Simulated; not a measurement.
# The cost of calculations on NaSbSe2

The system is a crystal of composition NaSbSe2. A run at the G₀W₀@PBE level (4 atoms, 4×4×4 k mesh) needed 11 min, on 2 threads of an AMD EPYC 9R45 (Zen 5).

Starting cell: 4 atoms, space group R-3m, edges of 7.402 Å, angles of 32.3°, 25.72 Å³ per atom. Relaxations of cell and atoms, computed with an electronic-structure code. Settings: no spin polarisation.
- PBE (plane waves to 420 eV with PAW; 12×12×12 mesh): 5.9 min on 1 thread of an Intel Xeon at 2.5 GHz (Skylake/Cascade Lake); relaxed volume 26.48 Å³/atom, gap 0.64 eV
- r²SCAN (plane waves to 500 eV with PAW; 9×9×9 mesh): 99 s on 1 thread of an Arm Neoverse V2; relaxed volume 25.84 Å³/atom, gap 0.95 eV

No ratio is drawn from the two times, since the runs differ in hardware and settings.

Another cell: 4 atoms, space group R-3m, edges of 7.413 Å, angles of 32.3°, 25.86 Å³ per atom. Single points, run with an electronic-structure code. Settings: plane waves to 420 eV with PAW; a 4×4×4 k mesh; no spin polarisation. Hardware for each run: 2 threads of an AMD EPYC 9R45 (Zen 5).
- G₀W₀@HSE06 (389 empty bands; screening to 140 eV; contour deformation): 5.4 min; gap 1.47 eV
- G₀W₀@LDA (389 empty bands; screening to 140 eV; contour deformation): 2.9 min; gap 1.21 eV
- G₀W₀@PBE (714 empty bands; screening to 210 eV; contour deformation): 11 min; gap 1.26 eV

The 1.47 eV of G₀W₀@HSE06 is a quasiparticle gap; its starting point has 1.26 eV.

The G₀W₀@PBE run was launched with `dft run input.yaml --threads 2 --pin off --max-ram 3686MiB --backend cpu --events-out ev --progress --plain --runs-dir out`.

Each time is the wall time of a single run on a shared host, where other jobs can slow it. The times of the program are those of a development build of December 2026. Gaps are read on the k mesh, which can miss the band edges. The results hold for the settings shown, and need not be converged.
